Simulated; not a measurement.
# C4H4BrN3 at 4 levels of theory: results, times and hardware

C4H4BrN3 (SMILES Cc1ncnc(Br)n1) has 12 atoms, and is taken here as neutral and with spin multiplicity 1. A run at the CCSD(T)/def2-SVP level (150 basis functions) needed 46 s, on 4 threads of an Arm Neoverse V1. Every run below took under a minute.

Neighbour distances: C–Br 1.88 Å, C–N 1.32 to 1.34 Å, C–C 1.49 Å, C–H 1.10 Å. Single points, computed with an electronic-structure code. Hardware for each run: 4 threads of an Arm Neoverse V1.
- PBE0 (def2-SVPD, 213 functions; also forces): 6.9 s; energy −2892.05985 hartree, HOMO–LUMO gap 6.32 eV, dipole 1.91 D
- MP2 (def2-TZVPP, 321 functions; 16 frozen orbitals): 10 s; energy −2891.17023 hartree, correlation energy −1.48488 hartree
- CCSD(T) (def2-SVP, 150 functions; 16 frozen orbitals): 46 s; energy −2890.30662 hartree, correlation energy −1.29937 hartree

No ratio to PBE0/def2-SVPD is drawn for MP2/def2-TZVPP or CCSD(T)/def2-SVP, since the runs differ in settings.

Another geometry was used too. Neighbour distances: C–Br 1.88 Å, C–N 1.31 to 1.33 Å, C–C 1.48 Å, C–H 1.08 to 1.09 Å. Single point, computed with an electronic-structure code. Settings: def2-SVP (150 functions); no search from other starts. r²SCAN-D4 took 2.2 s on 4 threads of an Arm Neoverse V1. Result: energy −2892.51320 hartree.

The CCSD(T)/def2-SVP run was launched with `dft run input.yaml --threads 4 --pin off --max-ram 7830MiB --events-out events.jsonl --progress --plain --runs-dir runs`.

Each time is the wall time of a single run on a shared host, where other jobs can slow it. The program was a development build of December 2026, and later builds may differ in speed. Unless noted, its times include a search for a lower state from other starts. Results belong to these settings; their convergence is not shown here.
